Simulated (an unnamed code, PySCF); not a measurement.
# How long does CCSD(T) take for C2HF?

C2HF has 4 atoms, and is taken here with a charge of −1 and with spin multiplicity 2. A run at the CCSD(T)/ma-def2-TZVP level (111 basis functions) finished in 4.7 min in PySCF, on 1 thread of an Arm Neoverse V1.

Neighbour distances: C–F 1.27 Å, C–C 1.20 Å, C–H 1.07 Å. Single points, run with PySCF 2.14.0 (with in-house routines). Settings: ma-def2-TZVP (111 functions); unrestricted. Hardware for each run: 1 thread of an Arm Neoverse V1.

| Method | Energy (hartree) | Correlation energy (hartree) | Wall time | Notes |
| --- | --- | --- | --- | --- |
| HF | −175.67329 | – | 0.55 s | density fitting |
| B3LYP-D3(BJ) | −176.59654 | – | 2.4 s | density fitting |
| HSE06 | −176.41423 | – | 4.7 s | density fitting |
| PBE0-D3(BJ) | −176.39794 | – | 2.3 s | density fitting |
| MP2 | −176.22876 | −0.55540 | 3.8 s | 3 frozen orbitals |
| CCSD(T) | −176.26106 | −0.58770 | 4.7 min | 3 frozen orbitals |

On like hardware and at like settings, CCSD(T) took about 74 times as long as MP2. The highest filled level lies above zero in at least one run, where the extra charge is then held only by the finite basis. MP2 gives 95 % of the correlation energy of CCSD(T).

Another geometry was used too. Neighbour distances: C–F 1.27 Å, C–C 1.19 Å, C–H 1.06 Å. Single point with forces, computed with the unnamed code. Settings: cc-pVTZ (104 functions); unrestricted; no search from other starts; PBE0-DH (3 frozen orbitals). Result: energy −176.29693 hartree.

A busy host probably lengthened the run of PBE0-DH.

The PBE0-DH/cc-pVTZ run was launched with `dft run in.yaml --threads 2 --pin off --events-out ev --progress --plain --max-ram 32768MiB --backend cpu`.

Each time is the wall time of a single run on a host shared with other jobs, which makes it rough. Results belong to these settings; their convergence is not shown here.
